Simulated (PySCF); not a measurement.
# What RPA@PBE and G₀W₀@PBE0 cost for GaH2OF

The system is GaH2OF in a periodic box. A run at the G₀W₀@PBE0 level (5 atoms, 1×1×1 k mesh) took 26 s in PySCF, on 2 threads of an Intel Xeon at 2.7 GHz, building on an earlier run. Every run below took under a minute.

Cell: 5 atoms, edges of 12.000, 13.000 and 11.000 Å, angles of 90°. Single points, computed with PySCF 2.14.0. Settings: Gaussian basis 6-31g* (all-electron); a 1×1×1 k mesh; no spin polarisation; integrals read from an earlier run. Each run used 2 threads of an Intel Xeon at 2.7 GHz.
- RPA@PBE (11 frozen bands; time includes a second solve with a finite-size correction): 36 s; correlation energy −4.570 eV/atom
- G₀W₀@PBE0 (11 frozen bands): 26 s; gap 12.28 eV

No ratio is drawn from the two times, because of a start from an earlier run. The 12.28 eV of G₀W₀@PBE0 is a quasiparticle gap; its starting point has 8.31 eV.

The G₀W₀@PBE0 run was launched with `OMP_NUM_THREADS=2 python -u run.py > log`.

Times are wall-clock times, each measured once on a host shared with other jobs, which makes it rough. Gaps lie between the cell's highest filled and lowest empty level on the k mesh. Results belong to these settings; their convergence is not shown here.
